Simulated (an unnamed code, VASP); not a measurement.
# The cost of calculations on RePbO3

The system is a crystal of composition RePbO3. A run at the r²SCAN+U level (10 atoms, 4×4×4 k mesh) took 15 min in VASP, with 1 MPI rank on an AMD EPYC (Zen 5).

Cell: 10 atoms, space group Pm-3m, edges of 5.684 Å, angles of 60°, 12.99 Å³ per atom. Single point with populations and fields on a grid, run with VASP 6.6.1. Settings: plane waves to 660 eV with PAW (O, Pb_d, Re); a 4×4×4 k mesh; spin-polarised. r²SCAN+U (U = 1.27 eV on Re) took 15 min with 1 MPI rank on an AMD EPYC (Zen 5). Result: no gap, pressure 3.5 GPa, net moment 5.80 μB.

The time of r²SCAN+U includes a first step with PBE, which took 3.6 min.

Another cell: 10 atoms, space group Pm-3m, edges of 3.977, 3.977 and 7.954 Å, angles of 90°, 12.58 Å³ per atom. Single point with forces, stress, DOS, Bader charges, populations and fields on a grid, run with the unnamed code. Settings: plane waves to 420 eV with PAW; a 6×6×3 k mesh; spin-polarised; started from an earlier run; PBE+U (U = 3.61 eV on Re). Result: no gap, pressure 14.4 GPa, net moment 5.94 μB.

Each step of the r²SCAN+U run was launched with `mpirun -np 1 vasp_std > vasp.out`.

Times are wall-clock times, each measured once on a shared host, where other jobs can slow it. Results belong to these settings; their convergence is not shown here.
